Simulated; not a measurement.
# What PBE and r²SCAN cost for Li3MoN2

The system is a crystal of composition Li3MoN2. A run at the r²SCAN level (6 atoms, 12×12×4 k mesh) finished in 8.1 s, on 1 thread of an Intel Xeon 6975P-C (Granite Rapids). Every run below took under five minutes.

Cell: 6 atoms, space group P-3m1, edges of 2.960, 2.960 and 10.342 Å, angles of 90°, 90° and 120°, 13.07 Å³ per atom. Single points with forces and stress, computed with an electronic-structure code. Settings: a 12×12×4 k mesh; no spin polarisation. Each one ran with 1 thread of an Intel Xeon 6975P-C (Granite Rapids).

| Method | Basis | Gap (eV) | Pressure (GPa) | Largest force (eV/Å) | Wall time | Notes |
| --- | --- | --- | --- | --- | --- | --- |
| PBE | PAW, 420 eV | none | 0.0 | 0.001 | 62 s | also bands on a path, DOS, Bader charges, populations and fields on a grid |
| r²SCAN | PAW, 500 eV | none | −1.2 | 0.281 | 8.1 s |  |

No ratio is drawn from the two times, since the runs differ in settings.

The r²SCAN run was launched with `dft run input.yaml --threads 1 --pin off --max-ram 2560MiB --backend cpu --events-out ev --progress --plain --runs-dir out`.

Times are wall-clock times, each measured once on a shared host, where other jobs can slow it. The times of the program are those of a development build of December 2026. Results belong to these settings; their convergence is not shown here.
